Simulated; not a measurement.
# C12H14Mn at 8 levels of theory: results, times and hardware

C12H14Mn has 27 atoms, and is taken here with a charge of +1 and with spin multiplicity 1. A run at the MP2/def2-TZVP level (501 basis functions) needed 7.0 s, on one NVIDIA H100 GPU and 2 threads of an AMD EPYC 7R13 (Zen 3), building on an earlier run. Every run below took under a minute.

Neighbour distances: Mn–C 2.07 to 2.15 Å, C–C 1.42 to 1.49 Å, C–H 1.10 to 1.12 Å. Single points, computed with an electronic-structure code. Settings: no search from other starts. Each run used one NVIDIA H100 GPU and 2 threads of an AMD EPYC 7R13 (Zen 3).

| Method | Basis | Energy (hartree) | Correlation energy (hartree) | HOMO–LUMO gap (eV) | Wall time | Notes |
| --- | --- | --- | --- | --- | --- | --- |
| LDA | def2-TZVP (501 functions) | −1610.02924 | – | – | 5.5 s | density fitting; started from an earlier run |
| PBE-D4 | def2-TZVP (501 functions) | −1615.83934 | – | – | 8.5 s | density fitting; started from an earlier run |
| r²SCAN-D4 | def2-TZVP (501 functions) | −1616.35222 | – | 0.27 | 39 s | density fitting; started from an earlier run |
| HF | STO-3G (92 functions) | −1594.36529 | – | 13.97 | 4.0 s |  |
| B3LYP-D4 | def2-TZVP (501 functions) | −1616.67892 | – | 2.52 | 7.5 s | density fitting; started from an earlier run |
| PBE0-D4 | def2-TZVP (501 functions) | −1615.85435 | – | 3.17 | 10 s | density fitting; started from an earlier run |
| ωB97M-V | def2-TZVP (501 functions) | −1616.33951 | – | 7.96 | 16 s | density fitting; started from an earlier run |
| MP2 | def2-TZVP (501 functions) | −1614.61349 | −2.51191 | – | 7.0 s | 17 frozen orbitals; started from an earlier run |

No ratio to PBE-D4/def2-TZVP is drawn for the higher levels, because of different settings or a start from an earlier run.

The MP2/def2-TZVP run was launched with `dft run in.yaml --threads 2 --pin off --events-out ev --progress --plain --max-ram 32768MiB --backend cuda --devices 0, --max-vram 18GiB`.

Times are wall-clock times, each measured once on a shared host, where other jobs can slow it. Other jobs may have used the GPU too. The times of the program are those of a development build of December 2026. The results hold for the settings shown, and need not be converged.
